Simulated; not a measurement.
# How long does CCSD(T) take for C3H9NSi?

C3H9NSi (SMILES NC1CC[SiH2]1) has 14 atoms, and is taken here as neutral and with spin multiplicity 1. A run at the CCSD(T)/def2-TZVPP level (292 basis functions) took 5.0 min, on 4 threads of an Arm Neoverse V1. Every run below took under ten minutes.

Neighbour distances include: Si–C 1.88 to 1.89 Å, C–N 1.45 Å, C–C 1.55 Å, Si–H 1.49 Å. Single points, computed with an electronic-structure code. Each run used 4 threads of an Arm Neoverse V1.

| Method | Basis | Energy (hartree) | Correlation energy (hartree) | HOMO–LUMO gap (eV) | Dipole (D) | Wall time | Notes |
| --- | --- | --- | --- | --- | --- | --- | --- |
| LDA | def2-TZVPP (292 functions) | −461.28523 | – | 4.66 | – | 1.7 s |  |
| BLYP-D4 | def2-TZVPP (292 functions) | −463.95077 | – | 4.75 | – | 3.0 s |  |
| B97M-V | def2-TZVPP (292 functions) | −463.94612 | – | 5.41 | – | 13 s |  |
| r²SCAN-D4 | def2-TZVPP (292 functions) | −463.89440 | – | 5.46 | 1.33 | 7.0 s | also forces |
| HSE06-D4 | def2-TZVPP (292 functions) | −463.68615 | – | 6.24 | – | 4.4 s |  |
| LC-ωPBE | def2-TZVPP (292 functions) | −463.83188 | – | 11.89 | – | 3.5 s |  |
| PBE0-D4 | def2-TZVPP (292 functions) | −463.70393 | – | 7.02 | – | 4.0 s |  |
| B2PLYP | def2-TZVPP (292 functions) | −463.74344 | – | – | – | 8.0 s | 9 frozen orbitals |
| MP2 | def2-QZVPP (568 functions) | −463.19421 | −0.91009 | – | – | 50 s | 9 frozen orbitals |
| RPA@PBE | def2-TZVPP (292 functions) | −463.65101 | −1.43805 | – | – | 8.0 s | 9 frozen orbitals |
| CCSD(T) | def2-TZVPP (292 functions) | −463.20859 | −0.94167 | – | – | 5.0 min | 9 frozen orbitals |

With matching settings and hardware, B2PLYP/def2-TZVPP took about 4.7 times as long as LDA/def2-TZVPP, RPA@PBE/def2-TZVPP about 4.7 times and CCSD(T)/def2-TZVPP about 180 times. No ratio to LDA/def2-TZVPP is drawn for r²SCAN-D4/def2-TZVPP or MP2/def2-QZVPP, since the runs differ in settings.

The CCSD(T)/def2-TZVPP run was launched with `dft run in.yaml --threads 4 --pin off --events-out ev --progress --plain --max-ram 10444MiB`.

Times are wall-clock times, each measured once on a host shared with other jobs, which makes it rough. The times of the program are those of a development build of December 2026. Unless noted, its times include a search for a lower state from other starts. Results belong to these settings; their convergence is not shown here.
